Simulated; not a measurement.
# Ga3As2: results and run times by method

Ga3As2 has 5 atoms, and is taken here with a charge of +1 and with spin multiplicity 1. A run at the CCSD(T)/def2-SVP level (160 basis functions) finished in 48 s, on 4 threads of an Arm Neoverse V2, building on an earlier run.

Neighbour distances: As–As 2.31 Å, Ga–As 2.55 to 2.88 Å, Ga–Ga 2.90 Å. Single points, run with an electronic-structure code. Settings: no search from other starts. Hardware for each run: 4 threads of an Arm Neoverse V2.

| Method | Basis | Energy (hartree) | Correlation energy (hartree) | HOMO–LUMO gap (eV) | Wall time | Notes |
| --- | --- | --- | --- | --- | --- | --- |
| PBE-D4 | def2-TZVP (240 functions) | −10244.66635 | – | 1.23 | 3.5 s | started from an earlier run |
| r²SCAN-D4 | def2-TZVP (240 functions) | −10246.11790 | – | 1.39 | 8.6 s | started from an earlier run |
| HF | 6-31G (135 functions) | −10236.31227 | – | 6.98 | 2.5 s |  |
| B3LYP-D4 | 6-31G (135 functions) | −10244.65952 | – | 2.36 | 3.3 s |  |
| PBE0-D4 | def2-TZVP (240 functions) | −10244.88556 | – | 2.69 | 11 s | started from an earlier run |
| r²SCAN0-D4 | def2-TZVP (240 functions) | −10246.00513 | – | 2.78 | 14 s | started from an earlier run |
| MP2 | def2-TZVP (240 functions) | −10239.13114 | −1.12211 | – | 11 s | 45 frozen orbitals; started from an earlier run |
| RPA@PBE | def2-TZVP (240 functions) | −10239.54794 | −1.65295 | – | 8.0 s | 45 frozen orbitals; started from an earlier run |
| CCSD(T) | def2-SVP (160 functions) | −10237.75896 | −1.05833 | – | 48 s | 45 frozen orbitals; started from an earlier run |

On like hardware and at like settings, B3LYP-D4/6-31G took about 1.3 times as long as HF/6-31G. No ratio to HF/6-31G is drawn for the other higher levels, since the runs differ in settings.

The CCSD(T)/def2-SVP run was launched with `dft run in.yaml --threads 4 --pin off --events-out ev --progress --plain --max-ram 4787MiB`.

Times are wall-clock times, each measured once on a host shared with other jobs, which makes it rough. The program was a development build of December 2026, and later builds may differ in speed. Results belong to these settings; their convergence is not shown here.
